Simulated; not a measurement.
Cs2NaSbI6: results and run times by method

The system is a crystal of composition Cs2NaSbI6. A run at the r²SCAN level (10 atoms, 4×4×4 k mesh) finished in 25 s, on 2 threads of an Arm Neoverse V1. Every run below took under a minute.

Cell: 10 atoms, space group Fm-3m, edges of 8.675 Å, angles of 60°, 46.17 Å³ per atom. Single points with forces and stress, computed with an electronic-structure code. Settings: a 4×4×4 k mesh; no spin polarisation. Each one ran with 2 threads of an Arm Neoverse V1.

Method  Basis        Gap (eV)  Pressure (GPa)  Largest force (eV/Å)  Wall time  Notes
PBE     PAW, 420 eV  1.89      0.5             0.032                 15 s       also bands on a path
r²SCAN  PAW, 500 eV  2.16      0.0             0.003                 25 s

No cost ratio is given, since the runs differ in settings.

The r²SCAN run was launched with:
    dft run input.yaml --threads 2 --pin off --max-ram 3686MiB --backend cpu --events-out ev --progress --plain --runs-dir out

Each time is the wall time of a single run on a host shared with other jobs, which makes it rough. The program was a development build of December 2026, and later builds may differ in speed. Gaps are read on the k mesh, which can miss the band edges. The results hold for the settings shown, and need not be converged.
